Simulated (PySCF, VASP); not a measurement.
# What G₀W₀@PBE0 cost for BH2OCl

The system is BH2OCl in a periodic box. A run at the G₀W₀@PBE0 level (5 atoms, 1×1×1 k mesh) needed 3.7 s in PySCF, on 2 threads of an AMD EPYC 9R45 (Zen 5), building on an earlier run.

Cell: 5 atoms, edges of 12.000, 12.000 and 11.000 Å, angles of 90°. Single points, computed with PySCF 2.14.0. Settings: Gaussian basis def2-svp (all-electron); a 1×1×1 k mesh; no spin polarisation; integrals read from an earlier run. Hardware for each run: 2 threads of an AMD EPYC 9R45 (Zen 5).

| Method | Gap (eV) | Correlation energy (eV/atom) | Wall time | Notes |
| --- | --- | --- | --- | --- |
| RPA@PBE | – | −3.468 | 5.6 s | 7 frozen bands; time includes a second solve with a finite-size correction |
| G₀W₀@PBE0 | 13.47 | – | 3.7 s | 7 frozen bands |

No ratio is drawn from the two times, because of a start from an earlier run. The 13.47 eV of G₀W₀@PBE0 is a quasiparticle gap; its starting point has 8.89 eV.

The cell is the same as above. Single points with forces and stress, computed with VASP 6.6.1. Settings: a 1×1×1 k mesh; no spin polarisation. Each one ran with 1 MPI rank on an Intel Xeon 6975P-C (Granite Rapids).

| Method | Basis | Gap (eV) | Largest force (eV/Å) | Notes |
| --- | --- | --- | --- | --- |
| LDA | PAW (B_s, Cl, H_s, O_s), 400 eV | 6.10 | 2.042 |  |
| r²SCAN | PAW (B, Cl, H, O), 520 eV | 7.00 | 0.208 | also fields on a grid |

The G₀W₀@PBE0 run was launched with `OMP_NUM_THREADS=2 python -u run.py > log`.

Each time is the wall time of a single run on a shared host, where other jobs can slow it. Gaps lie between the cell's highest filled and lowest empty level on the k mesh. Results belong to these settings; their convergence is not shown here.
